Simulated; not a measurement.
# Timings for C3H10GeO4: PBE, CCSD(T) and more

C3H10GeO4 has 18 atoms, and is taken here as neutral and with spin multiplicity 1. A run at the CCSD(T)/def2-TZVP level (309 basis functions) needed 4.7 min, on 8 threads of an Intel Xeon 6975P-C (Granite Rapids).

Neighbour distances include: Ge–O 1.75 to 1.76 Å, C–O 1.42 Å, C–C 1.52 Å, O–H 0.96 Å. Single points, run with an electronic-structure code. Each run used 8 threads of an Intel Xeon 6975P-C (Granite Rapids).

| Method | Basis | Energy (hartree) | Dipole (D) | Wall time | Notes |
| --- | --- | --- | --- | --- | --- |
| LDA | def2-TZVPP | −2492.11592 | 0.68 | 1.8 s | also forces |
| PBE-D4 | def2-TZVPP | −2497.75427 | 0.64 | 2.6 s | also forces |
| B97M-V | def2-TZVPP | −2498.06560 | 0.63 | 7.9 s | also forces |
| r²SCAN-D4 | def2-TZVPP | −2498.32104 | 0.68 | 4.0 s | also forces |
| B3LYP-D4 | def2-TZVPP | −2498.61512 | 0.70 | 5.7 s | also forces |
| PBE0-D4 | def2-TZVPP | −2497.82553 | 0.68 | 6.4 s | also forces |
| ωB97M-V | def2-TZVPP | −2498.27645 | 0.68 | 11 s | also forces |
| PBE-QIDH | def2-TZVPP | −2497.44084 | – | 6.6 s |  |
| MP2 | def2-TZVPP | −2496.29027 | – | 6.6 s |  |
| CCSD(T) | def2-TZVP (309 functions) | −2496.35498 | – | 4.7 min |  |

With matching settings and hardware, r²SCAN-D4/def2-TZVPP took about 1.5 times as long as PBE-D4/def2-TZVPP, and ωB97M-V/def2-TZVPP about 4.1 times. No ratio to PBE-D4/def2-TZVPP is drawn for PBE-QIDH/def2-TZVPP, MP2/def2-TZVPP or CCSD(T)/def2-TZVP, since the runs differ in settings.

The CCSD(T)/def2-TZVP run was launched with `dft run input.yaml --threads 8 --pin off --max-ram 18432MiB --backend cpu --events-out ev --progress --plain --runs-dir out`.

Each time is the wall time of a single run on a host shared with other jobs, which makes it rough. The times of the program are those of a development build of December 2026. Unless noted, its times include a search for a lower state from other starts. Results belong to these settings; their convergence is not shown here.
